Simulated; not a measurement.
# The cost of calculations on CH4AlF2Sn

CH4AlF2Sn has 9 atoms, and is taken here with a charge of +1 and with spin multiplicity 1. A run at the r²SCAN-D4/def2-SVP level (106 basis functions) finished in 1.9 s, on 2 threads of an Intel Xeon Platinum 8375C (Ice Lake). Every run below took under ten seconds.

Neighbour distances include: Al–Sn 3.13 Å, Sn–C 2.25 Å, Al–F 1.64 to 1.65 Å, Al–H 1.53 Å. Single points, run with an electronic-structure code. Each run used 2 threads of an Intel Xeon Platinum 8375C (Ice Lake).
- r²SCAN-D4 (def2-SVP, 106 functions; no search from other starts; core potential): 1.9 s; energy −696.44001 hartree, HOMO–LUMO gap 2.32 eV
- HF (STO-3G, 55 functions): 0.67 s; energy −6437.99030 hartree

No cost ratio is given, since the runs differ in settings.

The r²SCAN-D4/def2-SVP run was launched with `dft run input.yaml --threads 2 --pin off --max-ram 4350MiB --events-out events.jsonl --progress --plain --runs-dir runs`.

Each time is the wall time of a single run on a shared host, where other jobs can slow it. The times of the program are those of a development build of December 2026. Unless noted, its times include a search for a lower state from other starts. The results hold for the settings shown, and need not be converged.
